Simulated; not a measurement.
SrGa11O18 at 4 levels of theory: results, times and hardware

The system is a supercell of composition SrGa11O18 with a charge of +1 per cell. A run at the HSE06 level (30 atoms, 1×1×1 shifted k mesh) took 40 s, on 8 threads of an AMD EPYC 9R45 (Zen 5), building on an earlier run. Every run below took under a minute.

Cell: 30 atoms, edges of 9.250, 5.877 and 6.416 Å, angles of 103.3°, 103.9° and 90°, 10.96 Å³ per atom. Single points with forces, run with an electronic-structure code. Settings: a 1×1×1 shifted k mesh; spin-polarised; total moment held. Hardware for each run: 8 threads of an AMD EPYC 9R45 (Zen 5).

Method  Basis                         Gap (eV)  Largest force (eV/Å)  Net moment (μB)  Wall time  Notes
LDA     PAW (an earlier set), 420 eV  0.17      0.373                 2.00             2.3 s
PBE     PAW (an earlier set), 550 eV  0.22      0.024                 2.00             3.2 s
r²SCAN  PAW (an earlier set), 500 eV  0.45      0.393                 2.00             4.9 s
HSE06   PAW (an earlier set), 420 eV  1.63      0.844                 2.00             40 s       started from an earlier run; also populations, field gradients and analysis of states

No ratio to PBE is drawn for r²SCAN or HSE06, since the runs differ in settings. From LDA to HSE06 the gap goes from 0.17 to 1.63 eV. At one k point in this cell, the results of HSE06 may be off.

The HSE06 run was launched with:
    dft run input.yaml --threads 8 --pin off --max-ram 18841MiB --backend cpu --events-out ev --progress --plain --runs-dir out

Times are wall-clock times, each measured once on a host shared with other jobs, which makes it rough. The times of the program are those of a development build of December 2026. With spin, its times can include a search for a lower state. Gaps lie between the cell's highest filled and lowest empty level on the k mesh. The 1×1×1 mesh is coarse, and a denser one would cost more. Results belong to these settings; their convergence is not shown here.
